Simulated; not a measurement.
# How long does r²SCAN take for C5H9BS?

C5H9BS (SMILES C=C1[BH2-][S+](C)C=C1) has 16 atoms, and is taken here as neutral and with spin multiplicity 1. A run at the r²SCAN-D4/def2-SVP level (147 basis functions) finished in 1.8 s, on 4 threads of an Arm Neoverse V2.

Neighbour distances include: C–S 1.78 to 1.83 Å, B–S 2.00 Å, C–C 1.33 to 1.45 Å, B–C 1.61 Å. Single points, run with an electronic-structure code. Each run used 4 threads of an Arm Neoverse V2.
- r²SCAN-D4 (def2-SVP, 147 functions; no search from other starts): 1.8 s; energy −618.49391 hartree
- HF (STO-3G, 48 functions): 0.18 s; energy −609.77032 hartree

No ratio is drawn from the two times, since the runs differ in settings.

The r²SCAN-D4/def2-SVP run was launched with `dft run input.yaml --threads 4 --pin off --max-ram 7830MiB --events-out events.jsonl --progress --plain --runs-dir runs`.

Each time is the wall time of a single run on a shared host, where other jobs can slow it. The program was a development build of December 2026, and later builds may differ in speed. Unless noted, its times include a search for a lower state from other starts. Results belong to these settings; their convergence is not shown here.
